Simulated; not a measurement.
Timings for C3H7N3Si: r²SCAN, CCSD(T) and more

C3H7N3Si (SMILES Nn1cnc([SiH3])c1) has 14 atoms, and is taken here as neutral and with spin multiplicity 1. A run at the CCSD(T)/def2-SVP level (137 basis functions) needed 16 s, on 2 threads of an Intel Xeon 6975P-C (Granite Rapids). Every run below took under a minute.

Neighbour distances include: Si–C 1.87 Å, N–N 1.38 Å, C–N 1.31 to 1.38 Å, C–C 1.38 Å. Single points, run with an electronic-structure code. Hardware for each run: 2 threads of an Intel Xeon 6975P-C (Granite Rapids).

Method   Basis                       Energy (hartree)  Correlation energy (hartree)  Wall time  Notes
MP2      def2-TZVPP (326 functions)  −571.23787        −1.21079                      12 s       11 frozen orbitals
CCSD(T)  def2-SVP (137 functions)    −570.68115        −1.07367                      16 s       11 frozen orbitals

No cost ratio is given, since the runs differ in settings.

Another geometry was used too. Neighbour distances include: Si–C 1.87 Å, N–N 1.39 Å, C–N 1.30 to 1.37 Å, C–C 1.37 Å. Single point, run with an electronic-structure code. Settings: def2-SVP (137 functions); no search from other starts. r²SCAN-D4 took 2.1 s on 2 threads of an Intel Xeon 6975P-C (Granite Rapids). Result: energy −571.74823 hartree, HOMO–LUMO gap 5.62 eV.

The CCSD(T)/def2-SVP run was launched with:
    dft run input.yaml --threads 2 --pin off --max-ram 5220MiB --events-out events.jsonl --progress --plain --runs-dir runs

Times are wall-clock times, each measured once on a host shared with other jobs, which makes it rough. The times of the program are those of a development build of December 2026. Unless noted, its times include a search for a lower state from other starts. Results belong to these settings; their convergence is not shown here.
